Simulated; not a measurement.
# CH3O2Si at 5 levels of theory: results, times and hardware

CH3O2Si (SMILES O=[C+]O[SiH3]) has 7 atoms, and is taken here with a charge of +1 and with spin multiplicity 1. A run at the CCSD(T)/def2-TZVPP level (177 basis functions) finished in 3.7 min, on 2 threads of an AMD EPYC 7R43 (Zen 3). Every run below took under five minutes.

Neighbour distances: Si–O 1.96 Å, C–O 1.13 to 1.14 Å, Si–H 1.44 to 1.53 Å. The geometry need not be a minimum. Single points with forces, run with an electronic-structure code. Settings: def2-TZVPP (177 functions). Each run used 2 threads of an AMD EPYC 7R43 (Zen 3).
- PBE-D4: 2.1 s; energy −479.29581 hartree
- r²SCAN-D4: 3.5 s; energy −479.52377 hartree
- PBE0-D4: 2.8 s; energy −479.31767 hartree, HOMO–LUMO gap 8.73 eV
- ωB97M-V: 7.5 s; energy −479.56879 hartree
- CCSD(T) (8 frozen orbitals): 3.7 min; energy −478.86034 hartree, correlation energy −0.74884 hartree

On like hardware and at like settings, r²SCAN-D4 took about 1.7 times as long as PBE-D4, ωB97M-V about 3.6 times and CCSD(T) about 110 times.

The CCSD(T) run was launched with `dft run in.yaml --threads 2 --pin off --events-out ev --progress --plain --max-ram 3481MiB`.

Times are wall-clock times, each measured once on a shared host, where other jobs can slow it. The program was a development build of December 2026, and later builds may differ in speed. Unless noted, its times include a search for a lower state from other starts. The results hold for the settings shown, and need not be converged.
